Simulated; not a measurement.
# GeSiNH6: results and run times by method

GeSiNH6 (SMILES [NH2][GeH2][SiH2+]) has 9 atoms, and is taken here with a charge of +1 and with spin multiplicity 1. A geometry optimisation at the PBE0-D4/def2-SVP level (94 basis functions) took 34 s, on 2 threads of an Intel Xeon Platinum 8488C (Sapphire Rapids). Every run below took under a minute.

Neighbour distances include: Ge–Si 2.48 Å, Ge–N 1.77 Å, Ge–H 1.50 Å, Si–H 1.47 Å. Single points, computed with an electronic-structure code. Hardware for each run: 2 threads of an Intel Xeon 6975P-C (Granite Rapids).
- r²SCAN-D4 (def2-SVP, 94 functions; no search from other starts): 0.80 s; energy −2424.07110 hartree, HOMO–LUMO gap 1.01 eV
- HF (STO-3G, 38 functions): 0.12 s; energy −2394.41285 hartree

No ratio is drawn from the two times, since the runs differ in settings.

Neighbour distances at the start include: Ge–Si 2.44 Å, Ge–N 1.79 Å, Ge–H 1.50 to 1.51 Å, Si–H 1.47 Å. Geometry optimisation, run with an electronic-structure code. Settings: def2-SVP (94 functions); unrestricted. PBE0-D4 took 34 s on 2 threads of an Intel Xeon Platinum 8488C (Sapphire Rapids). Result: energy −2423.75749 hartree.

The PBE0-D4/def2-SVP run was launched with `dft run input.yaml --threads 2 --pin off --max-ram 3072MiB --backend cpu --events-out ev --progress --plain --runs-dir out`.

Each time is the wall time of a single run on a shared host, where other jobs can slow it. The program was a development build of December 2026, and later builds may differ in speed. Unless noted, its times include a search for a lower state from other starts. Results belong to these settings; their convergence is not shown here.
